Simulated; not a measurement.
# Zn5Ga3N3O5: results and run times by method

The system is a periodic cell of composition Zn5Ga3N3O5. A run at the r²SCAN level (96 atoms, 1×1×1 shifted k mesh) took 7.7 s, on one NVIDIA H100 GPU and 4 threads of an AMD EPYC 7R13 (Zen 3). Every run below took under a minute.

Cell: 96 atoms, space group P1, edges of 9.670, 11.153 and 10.467 Å, angles of 90°, 11.76 Å³ per atom. Single point with forces, populations and analysis of states, computed with an electronic-structure code. Settings: plane waves to 500 eV with PAW; a 1×1×1 shifted k mesh; no spin polarisation; symmetry off. r²SCAN took 7.7 s on one NVIDIA H100 GPU and 4 threads of an AMD EPYC 7R13 (Zen 3). Result: gap 1.71 eV, largest force 0.191 eV/Å.

Starting cell: 96 atoms, space group P1, edges of 9.636, 11.127 and 10.407 Å, angles of 90°, 11.62 Å³ per atom. Relaxation of the atoms and part of the cell, computed with an electronic-structure code. Further output: populations. Settings: plane waves to 420 eV with PAW; a 1×1×1 shifted k mesh; no spin polarisation; symmetry off. PBEsol took 18 s on one NVIDIA H100 GPU and 4 threads of an AMD EPYC 7R13 (Zen 3). Result: relaxed volume 11.76 Å³/atom, gap 1.40 eV.

The r²SCAN run was launched with `dft run in.yaml --threads 4 --pin off --max-ram 42750MiB --runs-dir r --events-out ev --progress --plain --backend cuda --devices 0, --max-vram 37GiB`.

Times are wall-clock times, each measured once on a shared host, where other jobs can slow it. Other jobs may have used the GPU too. The times of the program are those of a development build of December 2026. Gaps are read on the k mesh, which can miss the band edges. The results hold for the settings shown, and need not be converged.
